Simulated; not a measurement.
# EuAs: results and run times by method

The system is a periodic cell of composition EuAs. A run at the r²SCAN level (4 atoms, 10×10×5 k mesh) took 86 s, on 2 threads of an Arm Neoverse V2. Every run below took under five minutes.

Cell: 4 atoms, edges of 3.702, 3.702 and 7.322 Å, angles of 90°, 25.09 Å³ per atom. Single points with forces, stress, populations and fields on a grid, computed with an electronic-structure code. Settings: a 10×10×5 k mesh; spin-polarised. Hardware for each run: 2 threads of an Arm Neoverse V2.

| Method | Basis | Gap (eV) | Pressure (GPa) | Wall time | Notes |
| --- | --- | --- | --- | --- | --- |
| PBE | PAW, 420 eV | none | 0.0 | 94 s | started from an earlier run; also bands on a path, DOS and Bader charges |
| r²SCAN | PAW, 500 eV | none | −0.3 | 86 s |  |

No cost ratio is given, since the runs differ in settings.

The r²SCAN run was launched with `dft run input.yaml --threads 2 --pin off --max-ram 2662MiB --backend cpu --events-out ev --progress --plain --runs-dir out`.

Times are wall-clock times, each measured once on a shared host, where other jobs can slow it. The program was a development build of December 2026, and later builds may differ in speed. With spin, its times can include a search for a lower state. The results hold for the settings shown, and need not be converged.
